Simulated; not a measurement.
# Timings for CH3BeI: PBE, CCSD(T) and more

CH3BeI has 6 atoms, and is taken here with a charge of −1 and with spin multiplicity 2. A run at the CCSD(T)/def2-TZVPD level (145 basis functions) needed 1.7 min, on 4 threads of an Arm Neoverse V1, building on an earlier run. Every run below took under five minutes.

Neighbour distances: Be–I 2.18 Å, Be–C 1.67 Å, C–H 1.10 Å. Single points, computed with an electronic-structure code. Settings: def2-TZVPD (145 functions); unrestricted; core potential. Each run used 4 threads of an Arm Neoverse V1.

| Method | Energy (hartree) | Correlation energy (hartree) | Wall time | Notes |
| --- | --- | --- | --- | --- |
| PBE-D4 | −352.32428 | – | 3.0 s | no search from other starts; started from an earlier run |
| r²SCAN-D4 | −352.50216 | – | 15 s | no search from other starts; started from an earlier run |
| PBE0-D4 | −352.36200 | – | 14 s |  |
| CCSD(T) | −351.72494 | −0.76517 | 1.7 min | 5 frozen orbitals; no search from other starts; started from an earlier run |

No ratio to PBE-D4 is drawn for r²SCAN-D4, PBE0-D4 or CCSD(T), because of different settings or a start from an earlier run. The highest filled level lies above zero in at least one run, where the extra charge is then held only by the finite basis. The T1 diagnostic reaches 0.086, so coupled cluster is less dependable here than usual.

The CCSD(T) run was launched with `dft run in.yaml --threads 4 --pin off --events-out ev --progress --plain --max-ram 3916MiB`.

Each time is the wall time of a single run on a shared host, where other jobs can slow it. The times of the program are those of a development build of December 2026. Unless noted, its times include a search for a lower state from other starts. The results hold for the settings shown, and need not be converged.
